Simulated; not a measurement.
# How long does CCSD(T) take for C3H10PSi?

C3H10PSi (SMILES C=C(C)[SiH2][PH3+]) has 15 atoms, and is taken here with a charge of +1 and with spin multiplicity 1. A run at the CCSD(T)/def2-SVP level (128 basis functions) finished in 19 s, on 2 threads of an Intel Xeon at 2.7 GHz. Every run below took under a minute.

Neighbour distances include: Si–P 2.37 Å, Si–C 1.86 Å, C–C 1.35 to 1.51 Å, P–H 1.41 Å. Single points, computed with an electronic-structure code. Each run used 2 threads of an Intel Xeon at 2.7 GHz.

| Method | Basis | Energy (hartree) | Correlation energy (hartree) | Wall time | Notes |
| --- | --- | --- | --- | --- | --- |
| MP2 | def2-TZVPP (317 functions) | −749.68656 | −0.77265 | 17 s | 13 frozen orbitals |
| CCSD(T) | def2-SVP (128 functions) | −749.29063 | −0.73000 | 19 s | 13 frozen orbitals |

No ratio is drawn from the two times, since the runs differ in settings.

Another geometry was used too. Neighbour distances include: Si–P 2.38 Å, Si–C 1.89 Å, C–C 1.33 to 1.50 Å, P–H 1.38 Å. Single point, computed with an electronic-structure code. Settings: def2-SVP (128 functions); no search from other starts. r²SCAN-D4 took 2.5 s on 2 threads of an Intel Xeon at 2.7 GHz. Result: energy −750.47560 hartree.

The CCSD(T)/def2-SVP run was launched with `dft run input.yaml --threads 2 --pin off --max-ram 4350MiB --events-out events.jsonl --progress --plain --runs-dir runs`.

Times are wall-clock times, each measured once on a shared host, where other jobs can slow it. The times of the program are those of a development build of December 2026. Unless noted, its times include a search for a lower state from other starts. Results belong to these settings; their convergence is not shown here.
